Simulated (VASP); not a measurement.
# Ru4Rh4: results and run times by method

The system is an interface cell of composition Ru4Rh4. A run at the r²SCAN+rVV10 level (8 atoms, 12×12×1 k mesh) finished in 65 min in VASP, with 1 MPI rank on an AMD EPYC (Zen 5).

Cell: 8 atoms, edges of 2.720, 2.720 and 27.379 Å, angles of 90°, 90° and 120°. Single point with forces and stress, run with VASP 6.6.1. Settings: plane waves to 400 eV with PAW (Rh_pv, Ru_pv); a 15×15×1 k mesh; no spin polarisation. PBE took 27 min with 1 MPI rank on an Intel Xeon Platinum 8481C (Sapphire Rapids). Result: no gap, largest force 0.010 eV/Å.

Another structure of this composition: 8 atoms, edges of 2.696, 2.696 and 27.699 Å, angles of 90°, 90° and 120°. Single point with forces and stress, computed with VASP 6.6.1. Settings: plane waves to 440 eV with PAW (Rh_pv, Ru_pv); a 12×12×1 k mesh; no spin polarisation. r²SCAN+rVV10 took 65 min with 1 MPI rank on an AMD EPYC (Zen 5). Result: no gap, largest force 0.085 eV/Å.

The time of r²SCAN+rVV10 includes a first step with PBE, which took 6.4 min.

Each step of the r²SCAN+rVV10 run was launched with `mpirun -np 1 vasp_std > vasp.out`.

Each time is the wall time of a single run on a shared host, where other jobs can slow it. Results belong to these settings; their convergence is not shown here.
